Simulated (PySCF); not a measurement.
# C5H9N2Pb at 2 levels of theory: results, times and hardware

C5H9N2Pb has 17 atoms, and is taken here with a charge of +1 and with spin multiplicity 1. A run at the TPSSh level (169 basis functions) finished in 17 s in PySCF, on 4 threads of an Arm Neoverse V2, building on an earlier run. Every run below took under a minute.

Neighbour distances include: Pb–N 2.10 Å, Pb–C 2.29 to 2.74 Å, C–C 1.37 to 1.49 Å, N–H 1.02 Å. Single points with forces, run with PySCF 2.14.0. Settings: Pb def2-SVP with ECP60, C def2-SVP, H def2-SVP, N def2-SVP (169 functions); density fitting; started from an earlier run. Each run used 4 threads of an Arm Neoverse V2.
- TPSSh: 17 s; energy −497.74377 hartree, HOMO–LUMO gap 2.69 eV
- ωB97X: 14 s; energy −497.71301 hartree, HOMO–LUMO gap 7.69 eV

No ratio is drawn from the two times, because of a start from an earlier run.

The TPSSh run was launched with `OMP_NUM_THREADS=4 python run.py`.

Times are wall-clock times, each measured once on a host shared with other jobs, which makes it rough. The results hold for the settings shown, and need not be converged.
